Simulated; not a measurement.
# CH7BOSi: results and run times by method

CH7BOSi (SMILES B[SiH2]CO) has 11 atoms, and is taken here as neutral and with spin multiplicity 1. A geometry optimisation at the r²SCAN0-D4/def2-TZVP level (172 basis functions) needed 3.8 min, on 1 thread of an Intel Xeon Platinum 8259CL (Cascade Lake). Every run below took under five minutes.

Neighbour distances at the start include: Si–C 1.91 Å, B–Si 2.01 Å, C–O 1.42 Å, Si–H 1.51 to 1.52 Å. Geometry optimisations, run with an electronic-structure code. Each one ran with 1 thread of an Intel Xeon Platinum 8259CL (Cascade Lake).
- PBE-D4 (def2-SVP, 95 functions): 47 s; energy −431.28246 hartree, dipole 1.90 D
- r²SCAN0-D4 (def2-SVP, 95 functions): 2.5 min; energy −431.49008 hartree, dipole 2.00 D
- r²SCAN0-D4 (def2-TZVP, 172 functions): 3.8 min; energy −431.75790 hartree, dipole 2.00 D

No ratio to PBE-D4/def2-SVP is drawn for r²SCAN0-D4/def2-SVP or r²SCAN0-D4/def2-TZVP, because of different settings or possibly different numbers of steps.

The r²SCAN0-D4/def2-TZVP run was launched with `dft run input.yaml --threads 1 --pin off --max-ram 2560MiB --backend cpu --events-out ev --progress --plain --runs-dir out`.

Times are wall-clock times, each measured once on a shared host, where other jobs can slow it. The times of the program are those of a development build of December 2026. Unless noted, its times include a search for a lower state from other starts. The results hold for the settings shown, and need not be converged.
